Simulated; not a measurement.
# What PBE and r²SCAN cost for BaIr2B2

The system is a crystal of composition BaIr2B2. A run at the r²SCAN level (10 atoms, 8×8×8 k mesh) took 75 s, on 1 thread of an Intel Xeon Platinum 8488C (Sapphire Rapids). Every run below took under five minutes.

Cell: 10 atoms, space group Fddd, edges of 7.236, 6.262 and 5.721 Å, angles of 74.1°, 56.4° and 49.5°, 16.26 Å³ per atom. Single points with forces and stress, run with an electronic-structure code. Settings: an 8×8×8 k mesh; no spin polarisation. Each one ran with 1 thread of an Intel Xeon Platinum 8488C (Sapphire Rapids).
- PBE (plane waves to 420 eV with PAW; also bands on a path, DOS, Bader charges, populations and fields on a grid): 4.8 min; no gap, pressure 0.0 GPa, largest force 0.007 eV/Å
- r²SCAN (plane waves to 500 eV with PAW): 75 s; no gap, pressure −1.8 GPa, largest force 0.114 eV/Å

No ratio is drawn from the two times, since the runs differ in settings.

The r²SCAN run was launched with `dft run input.yaml --threads 1 --pin off --max-ram 2560MiB --backend cpu --events-out ev --progress --plain --runs-dir out`.

Times are wall-clock times, each measured once on a host shared with other jobs, which makes it rough. The times of the program are those of a development build of December 2026. Results belong to these settings; their convergence is not shown here.
